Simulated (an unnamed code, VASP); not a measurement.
How long does HSE06 take for B5H9?

The system is a crystal of composition B5H9. A run at the HSE06 level (14 atoms, 4×4×4 k mesh) finished in 63 s in the unnamed code, on 4 threads of an AMD EPYC 9R45 (Zen 5).

Cell: 14 atoms, space group I4mm, edges of 5.781 Å, angles of 102.3°, 102.3° and 125°, 10.03 Å³ per atom. Single points with forces, stress, DOS, Bader charges, populations and fields on a grid, run with the unnamed code. Settings: no spin polarisation. Hardware for each run: 4 threads of an AMD EPYC 9R45 (Zen 5).

Method  Basis                         k mesh  Gap (eV)  Pressure (GPa)  Largest force (eV/Å)  Wall time  Notes
r²SCAN  PAW (an earlier set), 500 eV  6×6×6   6.13      0.0             0.001                 34 s       also bands on a path
HSE06   PAW (an earlier set), 420 eV  4×4×4   6.91      0.1             0.148                 63 s       also bands on a path
PBE0    PAW (an earlier set), 420 eV  4×4×4   7.68      0.1             0.155                 40 s

No ratio to r²SCAN is drawn for HSE06 or PBE0, since the runs differ in settings.

Another cell: 14 atoms, space group I4mm, edges of 5.771 Å, angles of 102.2°, 102.2° and 125.2°, 9.96 Å³ per atom. Single points with forces, stress and field gradients, computed with VASP 6.6.1. Settings: plane waves to 520 eV with PAW (B, H); a 7×7×7 k mesh; no spin polarisation. Each run used 1 MPI rank on an Intel Xeon Platinum 8375C (Ice Lake).

Method  Gap (eV)  Pressure (GPa)  Largest force (eV/Å)
PBEsol  5.65      0.8             0.431
r²SCAN  6.13      −0.1            0.011

From PBEsol to r²SCAN the gap goes from 5.65 to 6.13 eV.

Starting cell: 14 atoms, space group I4mm, edges of 5.733 Å, angles of 102.7°, 102.7° and 124°, 9.85 Å³ per atom. Relaxation of cell and atoms, computed with the unnamed code. Settings: plane waves to 500 eV with PAW (an earlier set); a 6×6×6 k mesh; no spin polarisation. r²SCAN took 17 s on 4 threads of an AMD EPYC 9R45 (Zen 5). Result: relaxed volume 10.03 Å³/atom, gap 6.13 eV.

The HSE06 run was launched with:
    dft run input.yaml --threads 4 --pin off --max-ram 10240MiB --backend cpu --events-out ev --progress --plain --runs-dir out

Times are wall-clock times, each measured once on a host shared with other jobs, which makes it rough. The times of the unnamed code are those of a development build of December 2026. Gaps are read on the k mesh, which can miss the band edges. Results belong to these settings; their convergence is not shown here.
